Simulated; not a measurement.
# How long does HSE06 take for CdZnS2?

The system is a crystal of composition CdZnS2. A run at the HSE06 level (8 atoms, 4×4×4 k mesh) took 87 s, on one NVIDIA H100 GPU and 2 threads of an AMD EPYC 7R13 (Zen 3).

Cell: 8 atoms, space group I4_1/amd, edges of 6.416 Å, angles of 131.1°, 131.1° and 71.7°, 18.36 Å³ per atom. Single points with forces, stress and bands on a path, run with an electronic-structure code. Settings: no spin polarisation.

| Method | Basis | k mesh | Gap (eV) | Pressure (GPa) | Largest force (eV/Å) | Wall time | Hardware |
| --- | --- | --- | --- | --- | --- | --- | --- |
| PBE | PAW, 420 eV | 8×8×8 | 0.05 | 1.9 | 0.003 | 14 s | 2 threads, AMD EPYC 7R13 (Zen 3) |
| r²SCAN | PAW, 500 eV | 8×8×8 | 0.52 | 0.0 | 0.000 | 20 s | 2 threads, AMD EPYC 7R13 (Zen 3) |
| HSE06 | PAW, 420 eV | 4×4×4 | 1.05 | 0.3 | 0.026 | 87 s | 1 × NVIDIA H100 + 2 threads, AMD EPYC 7R13 (Zen 3) |

No ratio to PBE is drawn for r²SCAN or HSE06, since the runs differ in hardware or settings.

Starting cell: 8 atoms, space group I4_1/amd, edges of 6.473 Å, angles of 131.2°, 131.2° and 71.5°, 18.79 Å³ per atom. Relaxation of cell and atoms, run with an electronic-structure code. Settings: plane waves to 500 eV with PAW; a 6×6×6 k mesh; no spin polarisation. r²SCAN took 48 s on 2 threads of an AMD EPYC 7R13 (Zen 3). Result: relaxed volume 18.36 Å³/atom, gap 0.52 eV.

The r²SCAN (relaxation) run was launched with `dft run input.yaml --threads 2 --pin off --max-ram 29491MiB --backend cpu --events-out ev --progress --plain --runs-dir out`.

Each time is the wall time of a single run on a shared host, where other jobs can slow it. Other jobs may have used the GPU too. The times of the program are those of a development build of December 2026. Gaps are read on the k mesh, which can miss the band edges. Results belong to these settings; their convergence is not shown here.
